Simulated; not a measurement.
# The cost of calculations on C5H10O2

C5H10O2 (SMILES CCC(O)=COC) has 17 atoms, and is taken here as neutral and with spin multiplicity 1. A run at the CCSD(T)/def2-SVP level (148 basis functions) finished in 1.8 min, on 2 threads of an Intel Xeon at 2.5 GHz (Skylake/Cascade Lake). Every run below took under five minutes.

Neighbour distances: C–O 1.37 to 1.41 Å, C–C 1.34 to 1.53 Å, O–H 0.97 Å, C–H 1.10 to 1.11 Å. Single points, computed with an electronic-structure code. Each run used 2 threads of an Intel Xeon at 2.5 GHz (Skylake/Cascade Lake).

| Method | Basis | Energy (hartree) | Correlation energy (hartree) | Wall time | Notes |
| --- | --- | --- | --- | --- | --- |
| MP2 | def2-TZVPP (357 functions) | −346.30384 | −1.32059 | 38 s | 7 frozen orbitals |
| CCSD(T) | def2-SVP (148 functions) | −345.75141 | −1.16539 | 1.8 min | 7 frozen orbitals |

No ratio is drawn from the two times, since the runs differ in settings.

Another geometry was used too. Neighbour distances: C–O 1.37 to 1.40 Å, C–C 1.33 to 1.53 Å, O–H 0.96 Å, C–H 1.09 to 1.10 Å. Single point, run with an electronic-structure code. Settings: def2-SVP (148 functions); no search from other starts. r²SCAN-D4 took 6.3 s on 2 threads of an Intel Xeon at 2.5 GHz (Skylake/Cascade Lake). Result: energy −346.50072 hartree, HOMO–LUMO gap 5.10 eV.

The CCSD(T)/def2-SVP run was launched with `dft run input.yaml --threads 2 --pin off --max-ram 5220MiB --events-out events.jsonl --progress --plain --runs-dir runs`.

Each time is the wall time of a single run on a shared host, where other jobs can slow it. The times of the program are those of a development build of December 2026. Unless noted, its times include a search for a lower state from other starts. Results belong to these settings; their convergence is not shown here.
